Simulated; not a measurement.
# How long does CCSD(T) take for C2H6BFS?

C2H6BFS (SMILES FCCBS) has 11 atoms, and is taken here as neutral and with spin multiplicity 1. A run at the CCSD(T)/def2-TZVPP level (250 basis functions) needed 2.6 min, on 4 threads of an Arm Neoverse V1.

Neighbour distances include: B–S 1.77 Å, C–F 1.39 Å, C–C 1.51 Å, B–C 1.57 Å. Single points, computed with an electronic-structure code. Hardware for each run: 4 threads of an Arm Neoverse V1.

| Method | Basis | Energy (hartree) | Correlation energy (hartree) | HOMO–LUMO gap (eV) | Dipole (D) | Wall time | Notes |
| --- | --- | --- | --- | --- | --- | --- | --- |
| PBE-D4 | def2-TZVPP (250 functions) | −602.41074 | – | 5.18 | 2.23 | 2.5 s | also forces |
| r²SCAN-D4 | def2-TZVPP (250 functions) | −602.69139 | – | 5.75 | 2.33 | 4.9 s | also forces |
| PBE0-D4 | def2-TZVPP (250 functions) | −602.46367 | – | 7.31 | – | 2.9 s |  |
| ωB97M-V | def2-TZVPP (250 functions) | −602.71906 | – | 11.52 | 2.33 | 11 s | also forces |
| ωB97X-V | def2-TZVPP (250 functions) | −602.70531 | – | 11.87 | – | 7.5 s |  |
| B2PLYP | def2-TZVPP (250 functions) | −602.54266 | – | – | – | 5.5 s | 9 frozen orbitals |
| MP2 | def2-QZVPP (478 functions) | −601.96206 | −0.93844 | – | – | 23 s | 9 frozen orbitals |
| CCSD(T) | def2-TZVPP (250 functions) | −601.95872 | −0.95530 | – | – | 2.6 min | 9 frozen orbitals |

On like hardware and at like settings, r²SCAN-D4/def2-TZVPP took about 2.0 times as long as PBE-D4/def2-TZVPP, and ωB97M-V/def2-TZVPP about 4.4 times. No ratio to PBE-D4/def2-TZVPP is drawn for the other higher levels, since the runs differ in settings.

The CCSD(T)/def2-TZVPP run was launched with `dft run in.yaml --threads 4 --pin off --events-out ev --progress --plain --max-ram 10444MiB`.

Each time is the wall time of a single run on a shared host, where other jobs can slow it. The times of the program are those of a development build of December 2026. Unless noted, its times include a search for a lower state from other starts. The results hold for the settings shown, and need not be converged.
